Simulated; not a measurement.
# C4H15BN2OSi at 8 levels of theory: results, times and hardware

C4H15BN2OSi has 24 atoms, and is taken here as neutral and with spin multiplicity 1. A run at the CCSD(T)/def2-TZVPP level took 41 s, on one NVIDIA H100 GPU and 4 threads of an AMD EPYC 7R13 (Zen 3). Every run below took under a minute.

Neighbour distances include: Si–O 1.66 Å, B–O 1.39 Å, C–N 1.44 Å, B–N 1.43 Å. Single points, computed with an electronic-structure code. Settings: def2-TZVPP. Hardware for each run: one NVIDIA H100 GPU and 4 threads of an AMD EPYC 7R13 (Zen 3).

| Method | Energy (hartree) | Dipole (D) | Wall time | Notes |
| --- | --- | --- | --- | --- |
| PBE-D4 | −660.19483 | 1.19 | 4.6 s | also forces |
| r²SCAN-D4 | −660.57872 | 1.19 | 4.5 s | also forces |
| B3LYP-D4 | −660.89075 | 1.17 | 4.7 s | also forces |
| PBE0-D4 | −660.26808 | 1.17 | 4.9 s | also forces |
| ωB97M-V | −660.62352 | 1.16 | 8.7 s | also forces |
| PBE-QIDH | −660.12022 | – | 6.1 s |  |
| MP2 | −659.46631 | – | 3.3 s |  |
| CCSD(T) | −659.61298 | – | 41 s |  |

No ratio to PBE-D4 is drawn for the higher levels, because of different settings or a GPU on a shared host.

Each time is the wall time of a single run on a shared host, where other jobs can slow it. Other jobs may have used the GPU too. The times of the program are those of a development build of December 2026. Unless noted, its times include a search for a lower state from other starts. The results hold for the settings shown, and need not be converged.
